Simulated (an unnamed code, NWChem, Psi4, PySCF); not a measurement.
BNH4 at 22 levels of theory: results, times and hardware

BNH4 (SMILES BN) has 6 atoms, and is taken here as neutral and with spin multiplicity 1. A run at the CCSD(T)/def2-TZVPP level (118 basis functions) needed 28 s in the unnamed code, on 1 thread of an Arm Neoverse V1.

Neighbour distances: B–N 1.38 Å, N–H 1.01 Å, B–H 1.20 Å. Single points, computed with the unnamed code. Each one ran with 1 thread of an Arm Neoverse V1.

Method    Basis                       Energy (hartree)  Correlation energy (hartree)  HOMO–LUMO gap (eV)  Wall time  Notes
BLYP      def2-TZVPP (118 functions)  −82.03537         –                             6.56                6.3 s
PBE       def2-TZVPP (118 functions)  −81.95148         –                             6.59                6.0 s
r²SCAN    def2-TZVPP (118 functions)  −82.01713         –                             7.25                9.9 s
HF        def2-TZVPP (118 functions)  −81.52967         –                             15.27               4.2 s
B3LYP     def2-TZVPP (118 functions)  −82.08383         –                             8.41                6.6 s
PBE0      def2-TZVPP (118 functions)  −81.96498         –                             8.92                6.3 s
ωB97M-V   def2-TZVPP (118 functions)  −82.02539         –                             13.18               28 s
PBE-QIDH  def2-TZVPP (118 functions)  −81.95402         –                             –                   8.7 s      2 frozen orbitals
MP2       def2-TZVPP (118 functions)  −81.85637         −0.32670                      –                   4.5 s      2 frozen orbitals
RPA@PBE   def2-TZVPP (118 functions)  −82.07412         −0.56298                      –                   12 s       2 frozen orbitals
CCSD(T)   def2-TZVPP (118 functions)  −81.89156         −0.36189                      –                   28 s       2 frozen orbitals
CCSDT     STO-3G (14 functions)       −80.58537         −0.12179                      –                   0.20 s     2 frozen orbitals
CCSDT(Q)  STO-3G (14 functions)       −80.58524         −0.12166                      –                   0.22 s     2 frozen orbitals
CCSDTQ    STO-3G (14 functions)       −80.58521         −0.12163                      –                   2.4 s      2 frozen orbitals
full CI   STO-3G (14 functions)       −80.58521         –                             –                   3.9 s      2 frozen orbitals

At the same numerical settings on the same kind of machine, ωB97M-V/def2-TZVPP took about 4.6 times as long as PBE/def2-TZVPP, PBE-QIDH/def2-TZVPP about 1.4 times and RPA@PBE/def2-TZVPP about 2.0 times. No ratio to PBE/def2-TZVPP is drawn for some of the others, since the runs differ in settings. MP2/def2-TZVPP gives 90 % of the correlation energy of CCSD(T)/def2-TZVPP.

The geometry is the same as above. Single points, run with PySCF 2.14.0.

Method     Basis                        Energy (hartree)  Correlation energy (hartree)  HOMO–LUMO gap (eV)  Dipole (D)  Hardware                                                Notes
PBE        def2-TZVPP (118 functions)   −81.95148         –                             6.59                2.07        1 thread, Intel Xeon at 2.7 GHz
r²SCAN     def2-TZVPP (118 functions)   −82.01713         –                             7.25                2.01        1 thread, Intel Xeon at 2.7 GHz
B3LYP      def2-TZVPP (118 functions)   −82.08383         –                             8.41                1.96        1 thread, Intel Xeon at 2.7 GHz
B2PLYP     def2-TZVPP (118 functions)   −81.99828         –                             –                   –           1 thread, Intel Xeon at 2.7 GHz                         2 frozen orbitals
MP2        cc-pV(T+d)Z (116 functions)  −81.91685         −0.35642                      –                   –           1 thread, Intel Xeon at 2.5 GHz (Skylake/Cascade Lake)  sfX2C
CISD       STO-6G (14 functions)        −81.36569         −0.11433                      –                   –           1 thread, Intel Xeon 6975P-C (Granite Rapids)           2 frozen orbitals
G₀W₀@PBE0  def2-TZVPP (118 functions)   –                 –                             13.45               –           1 thread, Arm Neoverse V1
CCSD(T)    def2-TZVPP (118 functions)   −81.89156         −0.36189                      –                   –           1 thread, Intel Xeon at 2.7 GHz                         2 frozen orbitals
CCSDT      STO-6G (14 functions)        −81.37439         −0.12304                      –                   –           1 thread, Intel Xeon 6975P-C (Granite Rapids)           2 frozen orbitals

The GW gap is that between quasiparticle levels.

The geometry is the same as above. Single points, run with Psi4 1.11. Settings: def2-TZVPP (118 functions).

Method      Energy (hartree)  Correlation energy (hartree)  HOMO–LUMO gap (eV)  Dipole (D)  Hardware                                             Notes
PBE         −81.95148         –                             6.59                2.07        1 thread, Intel Xeon Platinum 8259CL (Cascade Lake)
r²SCAN      −82.01713         –                             7.25                2.01        1 thread, Intel Xeon Platinum 8259CL (Cascade Lake)  also forces
HF          −81.52967         –                             15.27               1.73        1 thread, Intel Xeon Platinum 8259CL (Cascade Lake)  also forces
PBE0        −81.96498         –                             8.92                1.97        1 thread, Intel Xeon Platinum 8259CL (Cascade Lake)  also forces
DSD-PBEP86  −81.91592         –                             –                   –           1 thread, AMD EPYC 9R45 (Zen 5)                      2 frozen orbitals; density fitting for correlation
MP2         −81.85637         −0.32670                      –                   –           1 thread, Intel Xeon Platinum 8259CL (Cascade Lake)  2 frozen orbitals
MP3         −81.87643         −0.34676                      –                   –           1 thread, AMD EPYC 9R45 (Zen 5)                      2 frozen orbitals
CCSD(T)     −81.89156         −0.36189                      –                   –           1 thread, Intel Xeon Platinum 8259CL (Cascade Lake)  2 frozen orbitals

No ratio to PBE is drawn for the higher levels, since the runs differ in hardware or settings. MP2 gives 90 % of the correlation energy of CCSD(T).

The geometry is the same as above. Single points, run with NWChem 7.3.0. Settings: def2-TZVPP (118 functions).

Method   Energy (hartree)  Correlation energy (hartree)  HOMO–LUMO gap (eV)  Dipole (D)  Hardware                                               Notes
PBE      −81.95148         –                             6.59                2.07        1 thread, Intel Xeon Platinum 8488C (Sapphire Rapids)  also forces
TPSS     −82.08935         –                             –                   2.03        1 thread, Intel Xeon Platinum 8488C (Sapphire Rapids)  also forces
HF       −81.52967         –                             –                   1.73        1 thread, Intel Xeon 6975P-C (Granite Rapids)          also forces
ωB97X    −82.04928         –                             –                   1.92        1 thread, Intel Xeon Platinum 8488C (Sapphire Rapids)  also forces
B2PLYP   −81.99828         –                             –                   –           1 thread, Intel Xeon Platinum 8488C (Sapphire Rapids)  2 frozen orbitals
MP2      −81.85637         −0.32670                      –                   –           1 thread, Intel Xeon 6975P-C (Granite Rapids)          2 frozen orbitals; also forces
CCSD(T)  −81.89156         −0.36189                      –                   –           1 thread, Intel Xeon Platinum 8488C (Sapphire Rapids)  2 frozen orbitals

MP2 gives 90 % of the correlation energy of CCSD(T).

The CCSD(T)/def2-TZVPP (unnamed code) run was launched with:
    dft run in.yaml --threads 1 --pin off --max-ram 3480MiB --events-out events.jsonl --progress --plain --runs-dir runs

Each time is the wall time of a single run on a host shared with other jobs, which makes it rough. The unnamed code was a development build of December 2026, and later builds may differ in speed. Unless noted, its times include a search for a lower state from other starts. The results hold for the settings shown, and need not be converged.
